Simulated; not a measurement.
# The cost of calculations on SnN2H6F4

SnN2H6F4 has 13 atoms, and is taken here as neutral and with spin multiplicity 1. A run at the CCSD(T)/def2-SVP level (140 basis functions) needed 43 s, on 4 threads of an Arm Neoverse V2, building on an earlier run. Every run below took under a minute.

Neighbour distances: Sn–F 1.98 Å, Sn–N 2.27 Å, N–H 1.03 Å. Single points, computed with an electronic-structure code. Settings: no search from other starts; core potential; started from an earlier run. Hardware for each run: 4 threads of an Arm Neoverse V2.

| Method | Basis | Energy (hartree) | Correlation energy (hartree) | HOMO–LUMO gap (eV) | Dipole (D) | Wall time | Notes |
| --- | --- | --- | --- | --- | --- | --- | --- |
| PBE-D4 | def2-TZVP (272 functions) | −726.70668 | – | 5.33 | 0.04 | 2.9 s | also forces |
| r²SCAN-D4 | def2-TZVP (272 functions) | −727.07962 | – | 6.17 | – | 4.9 s |  |
| HF | def2-TZVP (272 functions) | −723.90669 | – | 16.66 | – | 2.7 s |  |
| B3LYP-D4 | def2-TZVP (272 functions) | −727.30452 | – | 7.67 | – | 3.9 s |  |
| BHLYP-D4 | def2-TZVP (272 functions) | −726.93447 | – | 11.28 | – | 4.0 s |  |
| PBE0-D4 | def2-TZVP (272 functions) | −726.71219 | – | 8.35 | – | 4.1 s |  |
| MP2 | def2-TZVP (272 functions) | −725.69049 | −1.78379 | – | – | 4.8 s | 10 frozen orbitals |
| CCSD(T) | def2-SVP (140 functions) | −724.54536 | −1.29886 | – | – | 43 s | 10 frozen orbitals |

No ratio to PBE-D4/def2-TZVP is drawn for the higher levels, since the runs differ in settings.

The CCSD(T)/def2-SVP run was launched with `dft run in.yaml --threads 4 --pin off --events-out ev --progress --plain --max-ram 4787MiB`.

Times are wall-clock times, each measured once on a host shared with other jobs, which makes it rough. The times of the program are those of a development build of December 2026. The results hold for the settings shown, and need not be converged.
